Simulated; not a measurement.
# The cost of calculations on Cr3GeN

The system is a crystal of composition Cr3GeN. A run at the r²SCAN level (10 atoms, 6×6×8 k mesh) finished in 85 s, on 1 thread of an Arm Neoverse N1. Every run below took under ten minutes.

Starting cell: 10 atoms, space group P6_3/mmc, edges of 5.466, 5.466 and 4.855 Å, angles of 90°, 90° and 120°, 12.56 Å³ per atom. Relaxation of cell and atoms, run with an electronic-structure code. Further output: populations. Settings: plane waves to 420 eV with PAW; a 4×4×4 k mesh; spin-polarised. PBE took 5.6 min on 1 thread of an Arm Neoverse N1. Result: relaxed volume 11.14 Å³/atom, no gap.

Another cell: 10 atoms, space group P6_3/mmc, edges of 5.244, 5.244 and 4.676 Å, angles of 90°, 90° and 120°, 11.14 Å³ per atom. Single point with forces and stress, computed with an electronic-structure code. Settings: plane waves to 500 eV with PAW; a 6×6×8 k mesh; no spin polarisation. r²SCAN took 85 s on 1 thread of an Arm Neoverse N1. Result: no gap, pressure −4.7 GPa, largest force 0.046 eV/Å.

The r²SCAN run was launched with `dft run input.yaml --threads 1 --pin off --max-ram 2560MiB --backend cpu --events-out ev --progress --plain --runs-dir out`.

Each time is the wall time of a single run on a shared host, where other jobs can slow it. The times of the program are those of a development build of December 2026. Some runs may not have reached the lowest state. The results hold for the settings shown, and need not be converged.
